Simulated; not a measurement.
# Timings for C10H22: PBE and PBE0

C10H22 (SMILES CCC(C)(C)CC(C)(C)C) has 32 atoms, and is taken here as neutral and with spin multiplicity 3, which need not be its ground state. A run at the PBE0-D4/def2-TZVP level (442 basis functions) took 7.4 min, on 4 threads of an Intel Xeon Platinum 8175M (Skylake). Every run below took under ten minutes.

Neighbour distances: C–C 1.53 to 1.56 Å, C–H 1.11 Å. Single points, run with an electronic-structure code. Settings: def2-TZVP (442 functions); unrestricted; no search from other starts. Hardware for each run: 4 threads of an Intel Xeon Platinum 8175M (Skylake).

| Method | Energy (hartree) | Wall time | Notes |
| --- | --- | --- | --- |
| PBE-D4 | −393.64810 | 38 s | started from an earlier run |
| PBE0-D4 | −393.69518 | 7.4 min |  |

No ratio is drawn from the two times, since the runs differ in settings.

The PBE0-D4 run was launched with `dft run in.yaml --threads 4 --pin off --events-out ev --progress --plain --max-ram 6963MiB`.

Times are wall-clock times, each measured once on a shared host, where other jobs can slow it. The program was a development build of December 2026, and later builds may differ in speed. Results belong to these settings; their convergence is not shown here.
